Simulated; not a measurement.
# C5H7FOSi: results and run times by method

C5H7FOSi (SMILES C=C1CC1(C=O)[SiH2]F) has 15 atoms, and is taken here as neutral and with spin multiplicity 1. A run at the CCSD(T)/def2-SVP level (151 basis functions) needed 49 s, on 4 threads of an Arm Neoverse V1. Every run below took under a minute.

Neighbour distances include: Si–F 1.64 Å, Si–C 1.88 Å, C–O 1.21 Å, C–C 1.32 to 1.56 Å. Single points, computed with an electronic-structure code. Each one ran with 4 threads of an Arm Neoverse V1.

| Method | Basis | Energy (hartree) | Correlation energy (hartree) | Wall time | Notes |
| --- | --- | --- | --- | --- | --- |
| MP2 | def2-TZVPP (357 functions) | −658.19836 | −1.39674 | 13 s | 12 frozen orbitals |
| CCSD(T) | def2-SVP (151 functions) | −657.48141 | −1.21598 | 49 s | 12 frozen orbitals |

No cost ratio is given, since the runs differ in settings.

Another geometry was used too. Neighbour distances include: Si–F 1.62 Å, Si–C 1.89 Å, C–O 1.21 Å, C–C 1.31 to 1.54 Å. Single point, computed with an electronic-structure code. Settings: def2-SVP (151 functions); no search from other starts. r²SCAN-D4 took 2.4 s on 4 threads of an Arm Neoverse V1. Result: energy −658.69702 hartree.

The CCSD(T)/def2-SVP run was launched with `dft run input.yaml --threads 4 --pin off --max-ram 7830MiB --events-out events.jsonl --progress --plain --runs-dir runs`.

Each time is the wall time of a single run on a host shared with other jobs, which makes it rough. The times of the program are those of a development build of December 2026. Unless noted, its times include a search for a lower state from other starts. The results hold for the settings shown, and need not be converged.
